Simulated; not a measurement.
# What HF and r²SCAN cost for AlSnSi2H6

AlSnSi2H6 has 10 atoms, and is taken here with a charge of +1 and with spin multiplicity 1. A run at the r²SCAN-D4/def2-SVP level (110 basis functions) finished in 2.0 s, on 2 threads of an Intel Xeon 6975P-C (Granite Rapids). Every run below took under ten seconds.

Neighbour distances include: Al–Sn 2.63 Å, Si–Si 2.32 Å, Al–Si 2.41 Å, Si–H 1.50 to 1.52 Å. No bond of normal length joins AlSnSi2H5 and H, which come within 2.29 Å. Single points, computed with an electronic-structure code. Hardware for each run: 2 threads of an Intel Xeon 6975P-C (Granite Rapids).

| Method | Basis | Energy (hartree) | HOMO–LUMO gap (eV) | Wall time | Notes |
| --- | --- | --- | --- | --- | --- |
| r²SCAN-D4 | def2-SVP (110 functions) | −1038.56951 | 0.69 | 2.0 s | no search from other starts; core potential |
| HF | STO-3G (60 functions) | −6776.46717 | – | 0.95 s |  |

No ratio is drawn from the two times, since the runs differ in settings.

The r²SCAN-D4/def2-SVP run was launched with `dft run input.yaml --threads 2 --pin off --max-ram 4350MiB --events-out events.jsonl --progress --plain --runs-dir runs`.

Each time is the wall time of a single run on a shared host, where other jobs can slow it. The times of the program are those of a development build of December 2026. Unless noted, its times include a search for a lower state from other starts. Results belong to these settings; their convergence is not shown here.
